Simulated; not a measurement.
# What r²SCAN and CCSD(T) cost for C3H4BClN2

C3H4BClN2 (SMILES Bn1ccc(Cl)n1) has 11 atoms, and is taken here as neutral and with spin multiplicity 1. A run at the CCSD(T)/def2-SVP level (122 basis functions) took 23 s, on 2 threads of an Intel Xeon Platinum 8259CL (Cascade Lake). Every run below took under a minute.

Neighbour distances include: C–Cl 1.72 Å, N–N 1.38 Å, C–N 1.32 to 1.40 Å, C–C 1.37 to 1.44 Å. Single points, run with an electronic-structure code. Each run used 2 threads of an Intel Xeon Platinum 8259CL (Cascade Lake).
- MP2 (def2-TZVPP, 284 functions; 11 frozen orbitals): 13 s; energy −710.26083 hartree, correlation energy −1.15943 hartree
- CCSD(T) (def2-SVP, 122 functions; 11 frozen orbitals): 23 s; energy −709.67300 hartree, correlation energy −1.01192 hartree

No cost ratio is given, since the runs differ in settings.

Another geometry was used too. Neighbour distances include: C–Cl 1.69 Å, N–N 1.35 Å, C–N 1.31 to 1.37 Å, C–C 1.36 to 1.42 Å. Single point, computed with an electronic-structure code. Settings: def2-SVP (122 functions); no search from other starts. r²SCAN-D4 took 2.2 s on 2 threads of an Intel Xeon Platinum 8259CL (Cascade Lake). Result: energy −710.76382 hartree, HOMO–LUMO gap 4.35 eV.

The CCSD(T)/def2-SVP run was launched with `dft run input.yaml --threads 2 --pin off --max-ram 5220MiB --events-out events.jsonl --progress --plain --runs-dir runs`.

Each time is the wall time of a single run on a host shared with other jobs, which makes it rough. The program was a development build of December 2026, and later builds may differ in speed. Unless noted, its times include a search for a lower state from other starts. The results hold for the settings shown, and need not be converged.
